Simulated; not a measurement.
# Timings for Ba2YCu4O8: LDA, r²SCAN and more

The system is a crystal of composition Ba2YCu4O8. A relaxation of cell and atoms at the r²SCAN level (15 atoms, 2×2×2 k mesh) needed 43 s, on 6 threads of an Intel Xeon Platinum 8488C (Sapphire Rapids).

Starting cell: 15 atoms, space group Cmmm, edges of 13.752, 13.752 and 3.840 Å, angles of 90°, 90° and 163.8°, 13.49 Å³ per atom. Relaxations of cell and atoms, run with an electronic-structure code. Settings: no spin polarisation.
- LDA (plane waves to 420 eV with PAW; 10×10×10 mesh; also fields on a grid): 27 min on 4 threads of an Intel Xeon at 2.5 GHz (Skylake/Cascade Lake); relaxed volume 12.66 Å³/atom, no gap
- PBEsol (plane waves to 420 eV with PAW; 10×10×10 mesh; also fields on a grid): 28 min on 4 threads of an Intel Xeon at 2.5 GHz (Skylake/Cascade Lake); relaxed volume 13.12 Å³/atom, no gap
- r²SCAN (plane waves to 500 eV with PAW (an earlier set); 2×2×2 mesh): 43 s on 6 threads of an Intel Xeon Platinum 8488C (Sapphire Rapids); relaxed volume 13.31 Å³/atom, no gap

No ratio to LDA is drawn for r²SCAN, since the runs differ in hardware and settings.

The r²SCAN run was launched with `dft run input.yaml --threads 6 --pin off --max-ram 14336MiB --backend cpu --events-out ev --progress --plain --runs-dir out`.

Each time is the wall time of a single run on a shared host, where other jobs can slow it. The program was a development build of December 2026, and later builds may differ in speed. The 2×2×2 mesh is coarse, and a denser one would cost more. Results belong to these settings; their convergence is not shown here.
